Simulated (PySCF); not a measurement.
# How long does PBE0 take for C5H6F2O2?

C5H6F2O2 (SMILES CC(=O)OC=CC(F)F) has 15 atoms, and is taken here as neutral and with spin multiplicity 1. An NMR calculation at the PBE0/pcSseg-1 level (183 basis functions) took 30 s in PySCF, on 1 thread of an Arm Neoverse V2. Every run below took under a minute.

Neighbour distances: C–F 1.36 Å, C–O 1.20 to 1.36 Å, C–C 1.33 to 1.50 Å, C–H 1.08 to 1.10 Å. NMR calculations with field gradients, computed with PySCF 2.14.0 (with in-house routines). Settings: density fitting. Hardware for each run: 1 thread of an Arm Neoverse V2.
- OPBE (pcSseg-1, 183 functions; continuum solvent, water; also a triplet excitation): 40 s; mean C shielding 78.0 ppm, mean H shielding 26.93 ppm, HOMO–LUMO gap 4.84 eV
- LC-ωPBE (STO-3G, 51 functions; continuum solvent, dichloromethane): 7.3 s; mean C shielding 152.0 ppm, mean H shielding 29.08 ppm, HOMO–LUMO gap 12.25 eV
- PBE0 (pcSseg-1, 183 functions; also fields on a grid): 30 s; mean C shielding 72.8 ppm, mean H shielding 27.17 ppm, HOMO–LUMO gap 7.01 eV

No ratio to OPBE/pcSseg-1 is drawn for LC-ωPBE/STO-3G or PBE0/pcSseg-1, since the runs differ in settings.

Times are wall-clock times, each measured once on a shared host, where other jobs can slow it. Results belong to these settings; their convergence is not shown here.
